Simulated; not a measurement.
# How long does r²SCAN take for Si2H3SO?

Si2H3SO (SMILES [O][SiH2].[SiH][S]) has 7 atoms, and is taken here as neutral and with spin multiplicity 2. A run at the r²SCAN-D4/def2-SVP level (83 basis functions) finished in 2.9 s, on 2 threads of an Arm Neoverse V1. Every run below took under ten seconds.

Neighbour distances: Si–S 2.00 Å, Si–O 1.51 Å, Si–H 1.45 Å. No bond of normal length joins SiH2O and SiHS, which come within 2.36 Å. Single points, computed with an electronic-structure code. Settings: unrestricted. Hardware for each run: 2 threads of an Arm Neoverse V1.
- r²SCAN-D4 (def2-SVP, 83 functions; no search from other starts): 2.9 s; energy −1053.65701 hartree
- HF (STO-3G, 35 functions): 1.7 s; energy −1039.80095 hartree

No cost ratio is given, since the runs differ in settings. ⟨S²⟩ of the unrestricted determinant reaches 1.89, against 0.75 for a pure spin state.

The r²SCAN-D4/def2-SVP run was launched with `dft run input.yaml --threads 2 --pin off --max-ram 4350MiB --events-out events.jsonl --progress --plain --runs-dir runs`.

Times are wall-clock times, each measured once on a shared host, where other jobs can slow it. The times of the program are those of a development build of December 2026. Unless noted, its times include a search for a lower state from other starts. Results belong to these settings; their convergence is not shown here.
